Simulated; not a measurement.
# CH8N2SSi at 11 levels of theory: results, times and hardware

CH8N2SSi (SMILES NCN[SiH2]S) has 13 atoms, and is taken here as neutral and with spin multiplicity 1. A run at the CCSD(T)/def2-TZVPP level (289 basis functions) finished in 4.0 min, on 4 threads of an Arm Neoverse V2.

Neighbour distances include: Si–S 2.16 Å, Si–N 1.71 Å, C–N 1.44 to 1.45 Å, S–H 1.34 Å. Single points, run with an electronic-structure code. Hardware for each run: 4 threads of an Arm Neoverse V2.

| Method | Basis | Energy (hartree) | Correlation energy (hartree) | HOMO–LUMO gap (eV) | Dipole (D) | Wall time | Notes |
| --- | --- | --- | --- | --- | --- | --- | --- |
| LDA | def2-TZVPP (289 functions) | −836.41253 | – | 4.74 | – | 1.6 s |  |
| BLYP-D4 | def2-TZVPP (289 functions) | −840.19082 | – | 4.79 | – | 2.4 s |  |
| B97M-V | def2-TZVPP (289 functions) | −840.04754 | – | 5.41 | – | 10 s |  |
| r²SCAN-D4 | def2-TZVPP (289 functions) | −840.10322 | – | 5.47 | 1.70 | 5.5 s | also forces |
| BHLYP-D4 | def2-TZVPP (289 functions) | −840.16163 | – | 9.19 | – | 3.7 s |  |
| HSE06-D4 | def2-TZVPP (289 functions) | −839.78986 | – | 6.31 | – | 3.7 s |  |
| PBE0-D4 | def2-TZVPP (289 functions) | −839.81288 | – | 7.09 | – | 3.7 s |  |
| B2PLYP | def2-TZVPP (289 functions) | −839.86634 | – | – | – | 6.5 s | 13 frozen orbitals |
| MP2 | def2-QZVPP (551 functions) | −839.02325 | −0.97169 | – | – | 28 s | 13 frozen orbitals |
| RPA@PBE | def2-TZVPP (289 functions) | −839.47671 | −1.51479 | – | – | 7.0 s | 13 frozen orbitals |
| CCSD(T) | def2-TZVPP (289 functions) | −839.02268 | −0.99909 | – | – | 4.0 min | 13 frozen orbitals |

At the same numerical settings on the same kind of machine, B2PLYP/def2-TZVPP took about 4.2 times as long as LDA/def2-TZVPP, RPA@PBE/def2-TZVPP about 4.5 times and CCSD(T)/def2-TZVPP about 150 times. No ratio to LDA/def2-TZVPP is drawn for r²SCAN-D4/def2-TZVPP or MP2/def2-QZVPP, since the runs differ in settings.

The CCSD(T)/def2-TZVPP run was launched with `dft run in.yaml --threads 4 --pin off --events-out ev --progress --plain --max-ram 10444MiB`.

Each time is the wall time of a single run on a shared host, where other jobs can slow it. The program was a development build of December 2026, and later builds may differ in speed. Unless noted, its times include a search for a lower state from other starts. Results belong to these settings; their convergence is not shown here.
